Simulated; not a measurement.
# Timings for CdGa63N64: PBE and HSE06

The system is a supercell of composition CdGa63N64 with a charge of −1 per cell. A run at the HSE06 level (128 atoms, 1×1×1 k mesh) took 13 min, on 8 threads of an Intel Xeon at 2.7 GHz.

Starting cell: 128 atoms, edges of 12.760, 12.760 and 10.378 Å, angles of 90°, 90° and 120°, 11.43 Å³ per atom. Relaxation of the atoms, run with an electronic-structure code. Further output: field gradients. Settings: plane waves to 450 eV with PAW; a 1×1×1 k mesh; no spin polarisation. PBE took 2.2 min on 8 threads of an Intel Xeon at 2.7 GHz. Result: gap 1.68 eV.

Cell: 128 atoms, edges of 12.760, 12.760 and 10.378 Å, angles of 90°, 90° and 120°, 11.43 Å³ per atom. Its atoms' positions may differ from those above. Single point with forces and field gradients, run with an electronic-structure code. Settings: plane waves to 450 eV with PAW; a 1×1×1 k mesh; no spin polarisation. HSE06 took 13 min on 8 threads of an Intel Xeon at 2.7 GHz. Result: gap 2.75 eV, largest force 1.526 eV/Å.

The forces show that the atoms are well away from equilibrium.

The HSE06 run was launched with `dft run input.yaml --threads 8 --pin off --max-ram 22528MiB --backend cpu --events-out ev --progress --plain --runs-dir out`.

Times are wall-clock times, each measured once on a host shared with other jobs, which makes it rough. The times of the program are those of a development build of December 2026. Gaps lie between the cell's highest filled and lowest empty level on the k mesh. Results belong to these settings; their convergence is not shown here.
